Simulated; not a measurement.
# What PBE and PBE0 cost for CH3OSi2

CH3OSi2 has 7 atoms, and is taken here with a charge of +1 and with spin multiplicity 1. A geometry optimisation at the PBE0-D4/def2-TZVP level (154 basis functions) finished in 83 s, on 2 threads of an Arm Neoverse V1. Every run below took under five minutes.

Neighbour distances at the start include: Si–O 1.64 Å, Si–C 1.79 to 1.89 Å, Si–H 1.53 Å, O–H 0.98 Å. Geometry optimisation, computed with an electronic-structure code. Settings: def2-TZVP (154 functions). PBE0-D4 took 83 s on 2 threads of an Arm Neoverse V1. Result: energy −693.49554 hartree.

Neighbour distances at the start include: Si–O 1.57 Å, Si–C 1.66 to 1.73 Å, Si–H 1.47 Å, O–H 0.97 Å. Geometry optimisation, computed with an electronic-structure code. Settings: def2-SVP (79 functions). PBE-D4 took 26 s on 2 threads of an Arm Neoverse V1. Result: energy −693.04906 hartree.

The PBE0-D4/def2-TZVP run was launched with `dft run in.yaml --threads 2 --pin off --events-out ev --progress --plain --max-ram 4352MiB`.

Times are wall-clock times, each measured once on a host shared with other jobs, which makes it rough. The times of the program are those of a development build of December 2026. Unless noted, its times include a search for a lower state from other starts. The results hold for the settings shown, and need not be converged.
